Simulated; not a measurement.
# Timings for C4H7NO: LDA, CCSD(T) and more

C4H7NO (SMILES O=C1CCCN1) has 13 atoms, and is taken here as neutral and with spin multiplicity 1. A run at the CCSD(T)/def2-TZVPP level (284 basis functions) needed 6.4 min, on 4 threads of an Arm Neoverse V1. Every run below took under ten minutes.

Neighbour distances include: C–O 1.21 Å, C–N 1.36 to 1.44 Å, C–C 1.52 to 1.53 Å, N–H 1.01 Å. Single points, computed with an electronic-structure code. Hardware for each run: 4 threads of an Arm Neoverse V1.

| Method | Basis | Energy (hartree) | Correlation energy (hartree) | HOMO–LUMO gap (eV) | Dipole (D) | Wall time | Notes |
| --- | --- | --- | --- | --- | --- | --- | --- |
| LDA | def2-TZVPP (284 functions) | −284.32064 | – | 5.21 | – | 1.9 s |  |
| revPBE-D4 | def2-TZVPP (284 functions) | −286.69689 | – | 5.28 | – | 3.2 s |  |
| B97M-V | def2-TZVPP (284 functions) | −286.72094 | – | 6.07 | – | 13 s |  |
| r²SCAN-D4 | def2-TZVPP (284 functions) | −286.58965 | – | 5.86 | 4.09 | 6.5 s | also forces |
| BHLYP-D4 | def2-TZVPP (284 functions) | −286.58909 | – | 10.02 | – | 4.0 s |  |
| HSE06-D4 | def2-TZVPP (284 functions) | −286.41129 | – | 7.14 | – | 4.1 s |  |
| PBE0-D4 | def2-TZVPP (284 functions) | −286.42729 | – | 7.93 | – | 3.9 s |  |
| PBE-QIDH | def2-TZVPP (284 functions) | −286.37582 | – | – | – | 9.5 s | 6 frozen orbitals |
| MP2 | def2-QZVPP (552 functions) | −286.17419 | −1.16809 | – | – | 53 s | 6 frozen orbitals |
| RPA@PBE | def2-TZVPP (284 functions) | −286.67162 | −1.74238 | – | – | 7.5 s | 6 frozen orbitals |
| CCSD(T) | def2-TZVPP (284 functions) | −286.16739 | −1.17413 | – | – | 6.4 min | 6 frozen orbitals |

On like hardware and at like settings, PBE-QIDH/def2-TZVPP took about 5.1 times as long as LDA/def2-TZVPP, RPA@PBE/def2-TZVPP about 4.0 times and CCSD(T)/def2-TZVPP about 200 times. No ratio to LDA/def2-TZVPP is drawn for r²SCAN-D4/def2-TZVPP or MP2/def2-QZVPP, since the runs differ in settings.

The CCSD(T)/def2-TZVPP run was launched with `dft run in.yaml --threads 4 --pin off --events-out ev --progress --plain --max-ram 10444MiB`.

Each time is the wall time of a single run on a shared host, where other jobs can slow it. The program was a development build of December 2026, and later builds may differ in speed. Unless noted, its times include a search for a lower state from other starts. Results belong to these settings; their convergence is not shown here.
